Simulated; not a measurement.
C2HOSi at 6 levels of theory: results, times and hardware

C2HOSi has 5 atoms, and is taken here as neutral and with spin multiplicity 2. A run at the CCSD(T)/def2-TZVPP level (149 basis functions) took 43 s, on 2 threads of an Intel Xeon 6975P-C (Granite Rapids). Every run below took under a minute.

Neighbour distances: Si–O 1.52 Å, Si–C 1.82 Å, C–C 1.21 Å, C–H 1.07 Å. Single points, computed with an electronic-structure code. Settings: def2-TZVPP (149 functions); unrestricted. Each one ran with 2 threads of an Intel Xeon 6975P-C (Granite Rapids).

Method     Energy (hartree)  Correlation energy (hartree)  Wall time  Notes
PBE-D4     −441.18453        –                             1.6 s
r²SCAN-D4  −441.39415        –                             4.7 s
B3LYP-D4   −441.52855        –                             3.0 s
PBE0-D4    −441.20029        –                             3.2 s
ωB97M-V    −441.43477        –                             7.5 s
CCSD(T)    −440.75529        −0.66500                      43 s       8 frozen orbitals

No ratio to PBE-D4 is drawn for the higher levels, because of different settings or searches for a lower state.

The CCSD(T) run was launched with:
    dft run in.yaml --threads 2 --pin off --events-out ev --progress --plain --max-ram 4352MiB

Each time is the wall time of a single run on a host shared with other jobs, which makes it rough. The program was a development build of December 2026, and later builds may differ in speed. Unless noted, its times include a search for a lower state from other starts. Results belong to these settings; their convergence is not shown here.
